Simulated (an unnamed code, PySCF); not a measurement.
How long does CCSD(T) take for CHCuN?

CHCuN has 4 atoms, and is taken here with a charge of +1 and with spin multiplicity 1. A run at the CCSD(T)/def2-TZVPPD level (158 basis functions) needed 19 s in the unnamed code, on 2 threads of an Arm Neoverse N1.

Neighbour distances: Cu–N 1.88 Å, C–N 1.14 Å, C–H 1.08 Å. Single points, run with the unnamed code. Each run used 2 threads of an Arm Neoverse N1.

Method     Basis                        Energy (hartree)  Correlation energy (hartree)  HOMO–LUMO gap (eV)  Wall time  Notes
BLYP-D4    def2-TZVPPD (158 functions)  −1733.82639       –                             –                   3.5 s
PBE-D4     def2-TZVPPD (158 functions)  −1733.38599       –                             –                   2.9 s
B97M-V     def2-TZVPPD (158 functions)  −1733.38948       –                             –                   12 s
r²SCAN-D4  def2-TZVPPD (158 functions)  −1733.67046       –                             –                   6.0 s
HF         STO-3G (29 functions)        −1711.83486       –                             –                   5.0 s
B3LYP-D4   def2-TZVPPD (158 functions)  −1733.79738       –                             –                   4.4 s
PBE0-D4    def2-TZVPPD (158 functions)  −1733.38838       –                             6.13                3.9 s
ωB97M-V    def2-TZVPPD (158 functions)  −1733.63118       –                             –                   14 s
B2PLYP     def2-TZVPPD (158 functions)  −1733.40239       –                             –                   11 s       11 frozen orbitals
MP2        def2-QZVPPD (259 functions)  −1732.56173       −0.86439                      –                   14 s       11 frozen orbitals
CCSD(T)    def2-TZVPPD (158 functions)  −1732.44394       −0.79068                      –                   19 s       11 frozen orbitals

At the same numerical settings on the same kind of machine, ωB97M-V/def2-TZVPPD took about 4.7 times as long as PBE-D4/def2-TZVPPD, B2PLYP/def2-TZVPPD about 3.9 times and CCSD(T)/def2-TZVPPD about 6.7 times. No ratio to PBE-D4/def2-TZVPPD is drawn for MP2/def2-QZVPPD, since the runs differ in settings.

Another geometry was used too. Neighbour distances: Cu–N 1.89 Å, C–N 1.15 Å, C–H 1.09 Å. Single points, run with PySCF 2.14.0 (with in-house routines). Settings: def2-TZVP (113 functions); density fitting. Each run used 1 thread of an Arm Neoverse N1.

Method       Energy (hartree)  HOMO–LUMO gap (eV)
PBE-D3(BJ)   −1733.38413       3.05
M06-L        −1733.67677       3.95
PBE0-D3(BJ)  −1733.38647       6.13

The CCSD(T)/def2-TZVPPD run was launched with:
    dft run in.yaml --threads 2 --pin off --events-out ev --progress --plain --max-ram 5222MiB

Each time is the wall time of a single run on a host shared with other jobs, which makes it rough. The times of the unnamed code are those of a development build of December 2026. Unless noted, its times include a search for a lower state from other starts. Results belong to these settings; their convergence is not shown here.
